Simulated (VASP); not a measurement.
# How long does r²SCAN take for CdPb3Te2?

The system is a crystal of composition CdPb3Te2. A run at the r²SCAN level (6 atoms, 8×8×4 k mesh) took 15 min in VASP, with 1 MPI rank on an AMD EPYC (Zen 5).

Cell: 6 atoms, space group P4mm, edges of 4.096, 4.096 and 11.311 Å, angles of 90°, 31.63 Å³ per atom. Single points with forces and stress, computed with VASP 6.6.1. Settings: an 8×8×4 k mesh; no spin polarisation.

| Method | Basis | Gap (eV) | Pressure (GPa) | Largest force (eV/Å) | Wall time | Hardware |
| --- | --- | --- | --- | --- | --- | --- |
| PBE | PAW (Cd, Pb_d, Te), 500 eV | none | 0.0 | 0.007 | 4.5 min | 1 MPI rank, Intel Xeon |
| r²SCAN | PAW (Cd, Pb_d, Te), 550 eV | none | −0.8 | 0.189 | 15 min | 1 MPI rank, AMD EPYC (Zen 5) |

No cost ratio is given, since the runs differ in hardware and settings. The time of r²SCAN includes a first step with PBE, which took 3.4 min.

Each step of the r²SCAN run was launched with `mpirun -np 1 vasp_std > vasp.out`.

Times are wall-clock times, each measured once on a shared host, where other jobs can slow it. Results belong to these settings; their convergence is not shown here.
